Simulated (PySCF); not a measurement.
Timings for CH9Ge2P: PBE, B3LYP and more

CH9Ge2P (SMILES [PH2][GeH2][CH2][GeH3]) has 13 atoms, and is taken here as neutral and with spin multiplicity 1. An NMR calculation at the B3LYP/pcSseg-1 level (168 basis functions) took 19 s in PySCF, on 1 thread of an Arm Neoverse V1. Every run below took under a minute.

Neighbour distances include: Ge–P 2.33 Å, Ge–C 1.96 Å, Ge–H 1.54 Å, P–H 1.43 Å. NMR calculations, computed with PySCF 2.14.0 (with in-house routines). Settings: pcSseg-1 (168 functions); density fitting.

Method  Mean C shielding (ppm)  Mean H shielding (ppm)  HOMO–LUMO gap (eV)  Wall time  Hardware
OPBE    192.5                   28.47                   5.94                26 s       1 thread, Arm Neoverse V1
PBE     186.7                   28.37                   5.74                28 s       1 thread, Arm Neoverse V1
B3LYP   186.8                   28.69                   7.23                19 s       1 thread, Arm Neoverse V1
PBE0    194.4                   28.56                   7.68                17 s       1 thread, Arm Neoverse V2

On like hardware and at like settings, B3LYP took about 0.69 times as long as PBE. A ratio under one can come from fewer iterations or a quieter host. No ratio to PBE is drawn for PBE0, since the runs differ in hardware.

Times are wall-clock times, each measured once on a shared host, where other jobs can slow it. The results hold for the settings shown, and need not be converged.
